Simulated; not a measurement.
# What r²SCAN and CCSD(T) cost for C5H10OSi

C5H10OSi (SMILES COC=CC=C[SiH3]) has 17 atoms, and is taken here as neutral and with spin multiplicity 1. A run at the CCSD(T)/def2-SVP level (152 basis functions) finished in 1.7 min, on 2 threads of an Intel Xeon at 2.5 GHz (Skylake/Cascade Lake). Every run below took under five minutes.

Neighbour distances include: Si–C 1.86 Å, C–O 1.34 to 1.41 Å, C–C 1.35 to 1.45 Å, Si–H 1.49 to 1.50 Å. Single points, run with an electronic-structure code. Each one ran with 2 threads of an Intel Xeon at 2.5 GHz (Skylake/Cascade Lake).
- MP2 (def2-TZVPP, 368 functions; 11 frozen orbitals): 44 s; energy −560.19826 hartree, correlation energy −1.17783 hartree
- CCSD(T) (def2-SVP, 152 functions; 11 frozen orbitals): 1.7 min; energy −559.67960 hartree, correlation energy −1.06696 hartree

No cost ratio is given, since the runs differ in settings.

Another geometry was used too. Neighbour distances include: Si–C 1.87 Å, C–O 1.35 to 1.41 Å, C–C 1.34 to 1.44 Å, Si–H 1.46 to 1.47 Å. Single point, run with an electronic-structure code. Settings: def2-SVP (152 functions); no search from other starts. r²SCAN-D4 took 4.8 s on 2 threads of an Intel Xeon at 2.5 GHz (Skylake/Cascade Lake). Result: energy −560.73201 hartree, HOMO–LUMO gap 3.97 eV.

The CCSD(T)/def2-SVP run was launched with `dft run input.yaml --threads 2 --pin off --max-ram 5220MiB --events-out events.jsonl --progress --plain --runs-dir runs`.

Each time is the wall time of a single run on a host shared with other jobs, which makes it rough. The program was a development build of December 2026, and later builds may differ in speed. Unless noted, its times include a search for a lower state from other starts. Results belong to these settings; their convergence is not shown here.
